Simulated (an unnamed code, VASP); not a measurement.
# Cd3Zn5Te8 at 2 levels of theory: results, times and hardware

The system is an interface cell of composition Cd3Zn5Te8. A run at the HSE06 level (16 atoms, 4×4×1 k mesh) took 64 s in the unnamed code, on one NVIDIA H100 GPU and 2 threads of an AMD EPYC 7R13 (Zen 3).

Cell: 16 atoms, edges of 4.289, 4.289 and 25.712 Å, angles of 90°. Single point with forces, populations and analysis of states, run with the unnamed code. Settings: plane waves to 420 eV with PAW; a 4×4×1 k mesh; no spin polarisation. HSE06 took 64 s on one NVIDIA H100 GPU and 2 threads of an AMD EPYC 7R13 (Zen 3). Result: gap 1.94 eV, largest force 0.040 eV/Å.

The cell is the same as above. Single point with forces and stress, computed with VASP 6.6.1. Settings: plane waves to 400 eV with PAW (Cd, Te, Zn); a 6×6×1 k mesh; no spin polarisation; PBEsol. Result: gap 0.89 eV, largest force 0.009 eV/Å.

The HSE06 run was launched with `dft run in.yaml --threads 2 --pin off --max-ram 61750MiB --runs-dir r --events-out ev --progress --plain --backend cuda --devices 0, --max-vram 37GiB`.

Each time is the wall time of a single run on a shared host, where other jobs can slow it. Other jobs may have used the GPU too. The times of the unnamed code are those of a development build of December 2026. Gaps lie between the cell's highest filled and lowest empty level on the k mesh. The results hold for the settings shown, and need not be converged.
